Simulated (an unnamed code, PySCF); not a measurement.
# Cs2F2: results and run times by method

Cs2F2 has 4 atoms, and is taken here as neutral and with spin multiplicity 1. A run at the CCSD(T)/def2-TZVPP level (134 basis functions) needed 17 s in the unnamed code, on 4 threads of an Arm Neoverse V2, building on an earlier run. Every run below took under a minute.

Neighbour distances: Cs–Cs 4.08 Å, Cs–F 2.62 Å. Single points, run with the unnamed code. Settings: core potential. Each one ran with 4 threads of an Arm Neoverse V2.

| Method | Basis | Energy (hartree) | Correlation energy (hartree) | HOMO–LUMO gap (eV) | Wall time | Notes |
| --- | --- | --- | --- | --- | --- | --- |
| LDA | def2-TZVP (120 functions) | −238.85787 | – | 4.64 | 0.70 s | no search from other starts; started from an earlier run |
| PBE-D4 | def2-TZVP (120 functions) | −240.08450 | – | 4.33 | 1.1 s | no search from other starts; started from an earlier run |
| B97M-V | def2-TZVP (120 functions) | −240.19908 | – | 4.78 | 6.0 s | no search from other starts; started from an earlier run |
| r²SCAN-D4 | def2-TZVP (120 functions) | −240.19737 | – | 5.18 | 2.1 s | no search from other starts; started from an earlier run |
| HF | def2-TZVP (120 functions) | −238.82510 | – | 11.92 | 0.35 s | no search from other starts; started from an earlier run |
| B3LYP-D4 | def2-mTZVP (96 functions) | −240.27534 | – | – | 0.60 s | no search from other starts; density fitting |
| PBE0-D4 | def2-TZVP (120 functions) | −240.06236 | – | 6.52 | 1.4 s | started from an earlier run |
| MP2 | def2-TZVP (120 functions) | −239.57744 | −0.75234 | – | 0.60 s | 2 frozen orbitals; no search from other starts; started from an earlier run |
| RPA@PBE | def2-TZVP (120 functions) | −239.88937 | −1.10793 | – | 2.1 s | 2 frozen orbitals; no search from other starts; started from an earlier run |
| CCSD(T) | def2-TZVPP (134 functions) | −239.69677 | −0.86950 | – | 17 s | 2 frozen orbitals; no search from other starts; started from an earlier run |

No ratio to PBE-D4/def2-TZVP is drawn for the higher levels, because of different settings or a start from an earlier run.

Another geometry was used too. Neighbour distances: Cs–Cs 4.07 Å, Cs–F 2.61 Å. Single points with forces, computed with PySCF 2.14.0. Settings: Cs def2-SVP with ECP46, F def2-SVP (76 functions); density fitting; started from an earlier run. Hardware for each run: 2 threads of an Intel Xeon Platinum 8488C (Sapphire Rapids).

| Method | Energy (hartree) | HOMO–LUMO gap (eV) |
| --- | --- | --- |
| BP86 | −240.07813 | 4.06 |
| r²SCAN | −239.92647 | 4.55 |
| HF | −238.56329 | 11.55 |
| ωB97X | −239.95394 | 9.49 |

No ratio to BP86 is drawn for r²SCAN or ωB97X, because of a start from an earlier run.

The CCSD(T)/def2-TZVPP run was launched with `dft run in.yaml --threads 4 --pin off --events-out ev --progress --plain --max-ram 3916MiB`.

Times are wall-clock times, each measured once on a shared host, where other jobs can slow it. The unnamed code was a development build of December 2026, and later builds may differ in speed. Unless noted, its times include a search for a lower state from other starts. The results hold for the settings shown, and need not be converged.
